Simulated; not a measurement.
# Timings for CH3MgNa: r²SCAN, CCSD(T) and more

CH3MgNa has 6 atoms, and is taken here as neutral and with spin multiplicity 1. A run at the CCSD(T)/def2-TZVPP level (137 basis functions) needed 24 s, on 2 threads of an Arm Neoverse V1.

Neighbour distances: Na–Mg 2.89 Å, Mg–C 2.32 Å, Na–C 2.41 Å, C–H 1.10 to 1.11 Å. Single points, computed with an electronic-structure code. Each run used 2 threads of an Arm Neoverse V1.
- PBE0 (def2-TZVPD, 134 functions; also forces): 2.5 s; energy −401.99571 hartree, HOMO–LUMO gap 2.18 eV, dipole 6.55 D
- CCSD(T) (def2-TZVPP, 137 functions; 3 frozen orbitals): 24 s; energy −401.65547 hartree, correlation energy −0.61357 hartree

No cost ratio is given, since the runs differ in settings.

Another geometry was used too. Neighbour distances: Na–Mg 2.67 Å, Mg–C 2.52 Å, Na–C 2.43 Å, C–H 1.11 to 1.12 Å. Single point, computed with an electronic-structure code. Settings: def2-SVP (62 functions); no search from other starts. r²SCAN-D4 took 1.2 s on 2 threads of an Arm Neoverse V1. Result: energy −401.98324 hartree.

The CCSD(T)/def2-TZVPP run was launched with `dft run input.yaml --threads 2 --pin off --max-ram 4350MiB --events-out events.jsonl --progress --plain --runs-dir runs`.

Times are wall-clock times, each measured once on a shared host, where other jobs can slow it. The times of the program are those of a development build of December 2026. Unless noted, its times include a search for a lower state from other starts. Results belong to these settings; their convergence is not shown here.
